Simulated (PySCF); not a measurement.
# CH9FGeSi2: results and run times by method

CH9FGeSi2 has 14 atoms, and is taken here as neutral and with spin multiplicity 1. A TDDFT calculation at the B3LYP/def2-SVPD level (201 basis functions) finished in 65 s in PySCF, on 1 thread of an Arm Neoverse N1. Every run below took under five minutes.

Neighbour distances include: Ge–Si 2.17 Å, Si–Si 2.35 Å, Si–F 1.54 Å, Si–C 1.97 Å. No bond of normal length joins CH6FGeSi2, H, H and H, which come within 1.39 Å. TDDFT calculation with polarisability and fields on a grid, run with PySCF 2.14.0 (with in-house routines). Settings: def2-SVPD (201 functions); density fitting. B3LYP (5 singlets and 2 triplets) took 65 s on 1 thread of an Arm Neoverse N1. Result: lowest singlet excitation 5.45 eV, HOMO–LUMO gap 6.35 eV.

The geometry is the same as above. NMR calculation with field gradients and fields on a grid, run with PySCF 2.14.0 (with in-house routines). Settings: pcSseg-1 (168 functions); density fitting. PBE0 took 53 s on 1 thread of an Arm Neoverse N1. Result: mean C shielding 74.8 ppm, mean H shielding 26.21 ppm, HOMO–LUMO gap 6.81 eV.

Times are wall-clock times, each measured once on a host shared with other jobs, which makes it rough. The results hold for the settings shown, and need not be converged.
